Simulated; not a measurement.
# What PBE and CCSD(T) cost for WS2

WS2 has 3 atoms, and is taken here as neutral and with spin multiplicity 5, which need not be its ground state. A run at the CCSD(T)/def2-TZVPP level (140 basis functions) took 81 s, on 2 threads of an Arm Neoverse N1, building on an earlier run. Every run below took under five minutes.

Neighbour distances: W–S 2.19 Å. Single points, computed with an electronic-structure code. Settings: unrestricted; no search from other starts; core potential; started from an earlier run. Hardware for each run: 2 threads of an Arm Neoverse N1.

| Method | Basis | Energy (hartree) | Correlation energy (hartree) | Wall time | Notes |
| --- | --- | --- | --- | --- | --- |
| BLYP-D4 | def2-TZVP (114 functions) | −863.46966 | – | 5.5 s |  |
| PBE-D4 | def2-TZVP (114 functions) | −863.17760 | – | 4.5 s |  |
| B97M-V | def2-TZVP (114 functions) | −863.25500 | – | 25 s |  |
| r²SCAN-D4 | def2-TZVP (114 functions) | −863.45666 | – | 15 s |  |
| HF | def2-TZVP (114 functions) | −861.49048 | – | 19 s |  |
| B3LYP-D4 | def2-TZVP (114 functions) | −863.52244 | – | 9.5 s |  |
| HSE06-D4 | def2-TZVP (114 functions) | −863.16310 | – | 7.5 s |  |
| ωB97M-V | def2-TZVP (114 functions) | −863.31128 | – | 1.9 min |  |
| B2PLYP | def2-TZVP (114 functions) | −863.06004 | – | 19 s | 10 frozen orbitals |
| MP2 | def2-TZVP (114 functions) | −862.08242 | −0.59193 | 15 s | 10 frozen orbitals |
| RPA@PBE | def2-TZVP (114 functions) | −862.42556 | −1.01805 | 7.5 s | 10 frozen orbitals |
| CCSD(T) | def2-TZVPP (140 functions) | −862.24668 | −0.75395 | 81 s | 10 frozen orbitals |

No ratio to PBE-D4/def2-TZVP is drawn for the higher levels, because of different settings or a start from an earlier run. ⟨S²⟩ of the unrestricted determinant reaches 6.58, against 6.00 for a pure spin state. The T1 diagnostic reaches 0.063, so coupled cluster is less dependable here than usual.

The CCSD(T)/def2-TZVPP run was launched with `dft run in.yaml --threads 2 --pin off --events-out ev --progress --plain --max-ram 4352MiB`.

Each time is the wall time of a single run on a shared host, where other jobs can slow it. The times of the program are those of a development build of December 2026. The results hold for the settings shown, and need not be converged.
